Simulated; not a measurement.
What LDA and CCSD(T) cost for TaN3H6O

TaN3H6O (SMILES [NH2][Ta]([NH2])([NH2])=[O]) has 11 atoms, and is taken here as neutral and with spin multiplicity 1. A run at the CCSD(T)/def2-TZVPP level (264 basis functions) took 7.4 min, on 4 threads of an Arm Neoverse V1. Every run below took under ten minutes.

Neighbour distances: Ta–O 1.72 Å, Ta–N 1.99 Å, N–H 1.01 Å. Single points, computed with an electronic-structure code. Settings: core potential. Hardware for each run: 4 threads of an Arm Neoverse V1.

Method      Basis                       Energy (hartree)  Correlation energy (hartree)  HOMO–LUMO gap (eV)  Dipole (D)  Wall time  Notes
LDA         def2-TZVPP (264 functions)  −298.41924        –                             4.84                –           1.6 s
revPBE-D4   def2-TZVPP (264 functions)  −300.43466        –                             4.84                –           2.7 s
B97M-V      def2-TZVPP (264 functions)  −300.37201        –                             5.22                –           14 s
r²SCAN-D4   def2-TZVPP (264 functions)  −300.33013        –                             5.40                3.82        7.0 s      also forces
HSE06-D4    def2-TZVPP (264 functions)  −300.12640        –                             6.13                –           4.1 s
PBE0-D4     def2-TZVPP (264 functions)  −300.13957        –                             6.88                –           3.6 s
r²SCANh-D4  def2-TZVPP (264 functions)  −300.28969        –                             6.25                –           7.0 s
PBE-QIDH    def2-TZVPP (264 functions)  −300.01257        –                             –                   –           8.0 s      4 frozen orbitals
MP2         def2-QZVPP (489 functions)  −299.82384        −1.42580                      –                   –           21 s       4 frozen orbitals
RPA@PBE     def2-TZVPP (264 functions)  −300.27177        −1.96484                      –                   –           8.0 s      4 frozen orbitals
CCSD(T)     def2-TZVPP (264 functions)  −299.74579        −1.36033                      –                   –           7.4 min    4 frozen orbitals

On like hardware and at like settings, PBE-QIDH/def2-TZVPP took about 5.0 times as long as LDA/def2-TZVPP, RPA@PBE/def2-TZVPP about 5.0 times and CCSD(T)/def2-TZVPP about 280 times. No ratio to LDA/def2-TZVPP is drawn for r²SCAN-D4/def2-TZVPP or MP2/def2-QZVPP, since the runs differ in settings.

The CCSD(T)/def2-TZVPP run was launched with:
    dft run in.yaml --threads 4 --pin off --events-out ev --progress --plain --max-ram 10444MiB

Times are wall-clock times, each measured once on a shared host, where other jobs can slow it. The program was a development build of December 2026, and later builds may differ in speed. Unless noted, its times include a search for a lower state from other starts. The results hold for the settings shown, and need not be converged.
